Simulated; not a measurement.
# How long does CCSD(T) take for C2H5B3?

C2H5B3 has 10 atoms, and is taken here as neutral and with spin multiplicity 1. A run at the CCSD(T)/def2-TZVPP level (225 basis functions) finished in 2.6 min, on 2 threads of an Arm Neoverse N1, building on an earlier run. Every run below took under five minutes.

Neighbour distances: B–C 1.55 Å, B–B 1.84 Å, C–H 1.08 Å, B–H 1.20 Å. Single points, run with an electronic-structure code. Settings: no search from other starts; started from an earlier run. Hardware for each run: 2 threads of an Arm Neoverse N1.

| Method | Basis | Energy (hartree) | Correlation energy (hartree) | HOMO–LUMO gap (eV) | Wall time | Notes |
| --- | --- | --- | --- | --- | --- | --- |
| LDA | def2-TZVP (185 functions) | −152.23508 | – | 6.02 | 2.1 s |  |
| revPBE-D4 | def2-TZVP (185 functions) | −153.80003 | – | 6.08 | 3.6 s |  |
| B97M-V | def2-TZVP (185 functions) | −153.86872 | – | 6.66 | 15 s |  |
| r²SCAN-D4 | def2-TZVP (185 functions) | −153.72245 | – | 6.62 | 7.5 s |  |
| HF | def2-TZVP (185 functions) | −152.73480 | – | 14.06 | 1.9 s |  |
| B3LYP-D4 | def2-TZVP (185 functions) | −153.83862 | – | 7.75 | 4.7 s |  |
| HSE06-D4 | def2-TZVP (185 functions) | −153.61316 | – | 7.43 | 4.8 s |  |
| ωB97M-V | def2-TZVP (185 functions) | −153.74419 | – | 12.29 | 15 s |  |
| B2PLYP | def2-TZVP (185 functions) | −153.65705 | – | – | 8.5 s | 5 frozen orbitals |
| MP2 | def2-TZVP (185 functions) | −153.35268 | −0.61788 | – | 4.1 s | 5 frozen orbitals |
| RPA@PBE | def2-TZVP (185 functions) | −153.72880 | −1.03343 | – | 8.5 s | 5 frozen orbitals |
| CCSD(T) | def2-TZVPP (225 functions) | −153.42868 | −0.69270 | – | 2.6 min | 5 frozen orbitals |

No ratio to LDA/def2-TZVP is drawn for the higher levels, because of different settings or a start from an earlier run.

Neighbour distances at the start: B–C 1.56 Å, B–B 1.87 Å, C–H 1.07 Å, B–H 1.16 Å. Geometry optimisations, run with an electronic-structure code. Settings: def2-SVP (95 functions); no search from other starts.

| Method | Energy (hartree) | HOMO–LUMO gap (eV) | Wall time | Hardware |
| --- | --- | --- | --- | --- |
| r²SCAN-D4 | −153.56175 | 6.70 | 14 s | 2 threads, Arm Neoverse V1 |
| PBE0-D4 | −153.46985 | 8.35 | 15 s | 2 threads, Arm Neoverse N1 |

No cost ratio is given, since the runs differ in hardware.

The CCSD(T)/def2-TZVPP run was launched with `dft run in.yaml --threads 2 --pin off --events-out ev --progress --plain --max-ram 4352MiB`.

Times are wall-clock times, each measured once on a shared host, where other jobs can slow it. The times of the program are those of a development build of December 2026. Results belong to these settings; their convergence is not shown here.
